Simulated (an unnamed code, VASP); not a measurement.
The cost of calculations on IrS2

The system is a crystal of composition IrS2. A run at the HSE06 level (6 atoms, 5×4×3 k mesh) took 29 min in VASP, with 4 MPI ranks on an Intel Xeon 6975P-C (Granite Rapids).

Starting cell: 6 atoms, space group Pnnm, edges of 4.825, 5.952 and 3.599 Å, angles of 90°, 17.23 Å³ per atom. Relaxation of cell and atoms, run with the unnamed code. Further output: populations. Settings: plane waves to 420 eV with PAW; a 3×2×3 k mesh; spin-polarised; PBE. Result: relaxed volume 16.85 Å³/atom, no gap.

Another cell: 6 atoms, space group Pnnm, edges of 3.478, 4.661 and 5.560 Å, angles of 90°, 15.02 Å³ per atom. Single point with forces, stress and populations, run with VASP 6.6.1. Settings: plane waves to 400 eV with PAW (Ir, S); a 5×4×3 k mesh; spin-polarised. HSE06 took 29 min with 4 MPI ranks on an Intel Xeon 6975P-C (Granite Rapids). Result: no gap, pressure 15.9 GPa, largest force 0.919 eV/Å, net moment 0.43 μB.

The forces show that the atoms are well away from equilibrium. The time of HSE06 includes a first step with PBE, which took 9.4 s.

Each step of the HSE06 run was launched with:
    mpirun -np 4 vasp_std > vasp.out

Times are wall-clock times, each measured once on a shared host, where other jobs can slow it. The unnamed code was a development build of December 2026. The 3×2×3 mesh is coarse, and a denser one would cost more. Some runs may not have reached the lowest state. Results belong to these settings; their convergence is not shown here.
